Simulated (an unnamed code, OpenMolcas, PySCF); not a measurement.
The cost of calculations on GaOCl2

GaOCl2 has 4 atoms, and is taken here with a charge of −1 and with spin multiplicity 1. A run at the CCSD(T)/aug-cc-pVDZ level (113 basis functions) finished in 72 s in the unnamed code, on 1 thread of an Arm Neoverse V2.

Neighbour distances: Ga–Cl 2.11 Å, Ga–O 1.79 Å. Single points, computed with the unnamed code. Settings: aug-cc-pVDZ (113 functions). Hardware for each run: 1 thread of an Arm Neoverse V2.

Method    Energy (hartree)  Correlation energy (hartree)  HOMO–LUMO gap (eV)  Wall time  Notes
PBE       −2919.89820       –                             2.20                12 s
SVWN5     −2914.13736       –                             2.26                8.4 s
r²SCAN    −2920.53360       –                             2.80                32 s
HF        −2917.23901       –                             8.44                7.5 s
B3LYP     −2920.71516       –                             3.72                18 s
PBE0      −2920.00289       –                             4.16                18 s
ωB97M-V   −2920.47776       –                             7.03                2.1 min
PBE-QIDH  −2919.40281       –                             –                   31 s       20 frozen orbitals
MP2       −2917.85127       −0.61226                      –                   9.6 s      20 frozen orbitals
RPA@PBE   −2918.11972       −0.93812                      –                   26 s       20 frozen orbitals
CCSD(T)   −2917.88916       −0.65015                      –                   72 s       20 frozen orbitals

On like hardware and at like settings, r²SCAN took about 2.6 times as long as PBE, and MP2 about 0.78 times. A ratio under one can come from fewer iterations or a quieter host. No ratio to PBE is drawn for the other higher levels, because of different settings or possibly different loads on the hosts. The highest filled level lies above zero in at least one run, where the extra charge is then held only by the finite basis. MP2 gives 94 % of the correlation energy of CCSD(T).

The geometry is the same as above. Single points, computed with PySCF 2.14.0. Settings: aug-cc-pVDZ (113 functions).

Method   Energy (hartree)  Correlation energy (hartree)  HOMO–LUMO gap (eV)  Hardware                                             Notes
PBE      −2919.89820       –                             2.20                1 thread, Intel Xeon Platinum 8259CL (Cascade Lake)
r²SCAN   −2920.53359       –                             2.80                1 thread, Intel Xeon Platinum 8259CL (Cascade Lake)
B3LYP    −2920.71516       –                             3.72                1 thread, Intel Xeon Platinum 8259CL (Cascade Lake)
B2PLYP   −2919.89968       –                             –                   1 thread, AMD EPYC (Zen 3)                           20 frozen orbitals
CCSD(T)  −2917.88916       −0.65015                      –                   1 thread, Intel Xeon Platinum 8259CL (Cascade Lake)  20 frozen orbitals

The highest filled level lies above zero in at least one run, where the extra charge is then held only by the finite basis.

The geometry is the same as above. Single points, run with OpenMolcas 26.06. Settings: aug-cc-pVDZ (113 functions). Each run used 1 thread of an Intel Xeon 6975P-C (Granite Rapids).

Method  Energy (hartree)  Correlation energy (hartree)  HOMO–LUMO gap (eV)  Notes
PBE     −2919.89820       –                             2.20
r²SCAN  −2920.53347       –                             2.80
HF      −2917.23901       –                             8.44
PBE0    −2920.00288       –                             4.16
B2PLYP  −2919.89968       –                             –                   20 frozen orbitals
MP2     −2917.85127       −0.61226                      –                   20 frozen orbitals

The highest filled level lies above zero in at least one run, where the extra charge is then held only by the finite basis.

The CCSD(T) (unnamed code) run was launched with:
    dft run run.yaml --threads 1 --pin off --max-ram 3480MiB --events-out events.jsonl --progress --plain --runs-dir runs

Times are wall-clock times, each measured once on a host shared with other jobs, which makes it rough. The times of the unnamed code are those of a development build of December 2026. Unless noted, its times include a search for a lower state from other starts. Results belong to these settings; their convergence is not shown here.
